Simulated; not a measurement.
# What r²SCAN and CCSD(T) cost for C3H2BrF3

C3H2BrF3 (SMILES C=C(Br)C(F)(F)F) has 9 atoms, and is taken here as neutral and with spin multiplicity 1. A run at the CCSD(T)/def2-SVP level (126 basis functions) finished in 28 s, on 2 threads of an Intel Xeon Platinum 8375C (Ice Lake). Every run below took under a minute.

Neighbour distances: C–Br 1.90 Å, C–F 1.34 Å, C–C 1.33 to 1.51 Å, C–H 1.09 Å. Single points, computed with an electronic-structure code. Each run used 2 threads of an Intel Xeon Platinum 8375C (Ice Lake).
- MP2 (def2-TZVPP, 262 functions; 15 frozen orbitals): 10 s; energy −2987.15035 hartree, correlation energy −1.49142 hartree
- CCSD(T) (def2-SVP, 126 functions; 15 frozen orbitals): 28 s; energy −2986.06679 hartree, correlation energy −1.22817 hartree

No cost ratio is given, since the runs differ in settings.

Another geometry was used too. Neighbour distances: C–Br 1.89 Å, C–F 1.34 Å, C–C 1.32 to 1.51 Å, C–H 1.08 Å. Single point, computed with an electronic-structure code. Settings: def2-SVP (126 functions); no search from other starts. r²SCAN-D4 took 3.3 s on 2 threads of an Intel Xeon Platinum 8375C (Ice Lake). Result: energy −2988.36461 hartree, HOMO–LUMO gap 5.17 eV.

The CCSD(T)/def2-SVP run was launched with `dft run input.yaml --threads 2 --pin off --max-ram 5220MiB --events-out events.jsonl --progress --plain --runs-dir runs`.

Times are wall-clock times, each measured once on a host shared with other jobs, which makes it rough. The program was a development build of December 2026, and later builds may differ in speed. Unless noted, its times include a search for a lower state from other starts. Results belong to these settings; their convergence is not shown here.
